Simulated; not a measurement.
# Timings for GeNHF: PBE, CCSDT(Q) and more

GeNHF has 4 atoms, and is taken here as neutral and with spin multiplicity 6, which need not be its ground state. A run at the CCSDT(Q)/cc-pVDZ level (60 basis functions) needed 20 s, on one NVIDIA H100 GPU and 2 threads of an AMD EPYC 7R13 (Zen 3).

Neighbour distances: Ge–F 1.74 Å, Ge–N 1.95 Å, Ge–H 1.57 Å. Single points, run with an electronic-structure code. Settings: cc-pVDZ (60 functions); unrestricted.

| Method | Energy (hartree) | Correlation energy (hartree) | Dipole (D) | Wall time | Hardware | Notes |
| --- | --- | --- | --- | --- | --- | --- |
| PBE | −2231.32670 | – | – | 3.3 s | 1 thread, AMD EPYC 7R13 (Zen 3) |  |
| r²SCAN | −2231.72821 | – | 2.69 | 6.0 s | 1 thread, AMD EPYC 7R13 (Zen 3) | also forces |
| HF | −2229.53274 | – | – | 2.3 s | 1 thread, AMD EPYC 7R13 (Zen 3) |  |
| B3LYP | −2231.83895 | – | – | 3.5 s | 1 thread, AMD EPYC 7R13 (Zen 3) |  |
| HSE06 | −2231.37607 | – | – | 4.2 s | 1 thread, AMD EPYC 7R13 (Zen 3) |  |
| ωB97M-V | −2231.63620 | – | 3.10 | 12 s | 1 thread, AMD EPYC 7R13 (Zen 3) | also forces |
| B2PLYP | −2231.25633 | – | – | 3.1 s | 1 thread, AMD EPYC 7R13 (Zen 3) | 16 frozen orbitals |
| RPA@PBE | −2230.06210 | −0.60182 | – | 7.5 s | 1 thread, AMD EPYC 7R13 (Zen 3) | 16 frozen orbitals |
| CCSD(T) | −2229.90507 | −0.37233 | – | 19 s | 1 thread, AMD EPYC 7R13 (Zen 3) | 16 frozen orbitals; also forces |
| CCSDT(Q) | −2229.90714 | −0.37438 | – | 20 s | 1 × NVIDIA H100 + 2 threads, AMD EPYC 7R13 (Zen 3) | 16 frozen orbitals |

No ratio to PBE is drawn for the higher levels, because of different hardware or settings or searches for a lower state. CCSDT(Q) lies 2.07 millihartree below CCSD(T).

The CCSDT(Q) run was launched with `dft run in.yaml --threads 2 --pin off --events-out ev --progress --plain --max-ram 24576MiB --backend cuda --devices 0, --max-vram 18GiB`.

Times are wall-clock times, each measured once on a host shared with other jobs, which makes it rough. Other jobs may have used the GPU too. The program was a development build of December 2026, and later builds may differ in speed. Unless noted, its times include a search for a lower state from other starts. The results hold for the settings shown, and need not be converged.
